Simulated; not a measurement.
# The cost of calculations on C2H7GaO2

C2H7GaO2 has 12 atoms, and is taken here as neutral and with spin multiplicity 1. A run at the r²SCAN-D4/def2-SVP level (123 basis functions) took 4.8 s, on 2 threads of an Arm Neoverse N1. Every run below took under ten seconds.

Neighbour distances include: Ga–O 2.15 Å, Ga–C 2.03 Å, C–O 1.43 to 1.45 Å, Ga–H 1.58 Å. Single points, run with an electronic-structure code. Each run used 2 threads of an Arm Neoverse N1.
- r²SCAN-D4 (def2-SVP, 123 functions; no search from other starts): 4.8 s; energy −2155.12945 hartree, HOMO–LUMO gap 4.77 eV
- HF (STO-3G, 45 functions): 0.54 s; energy −2127.40179 hartree

No cost ratio is given, since the runs differ in settings.

The r²SCAN-D4/def2-SVP run was launched with `dft run input.yaml --threads 2 --pin off --max-ram 5220MiB --events-out events.jsonl --progress --plain --runs-dir runs`.

Each time is the wall time of a single run on a shared host, where other jobs can slow it. The times of the program are those of a development build of December 2026. Unless noted, its times include a search for a lower state from other starts. The results hold for the settings shown, and need not be converged.
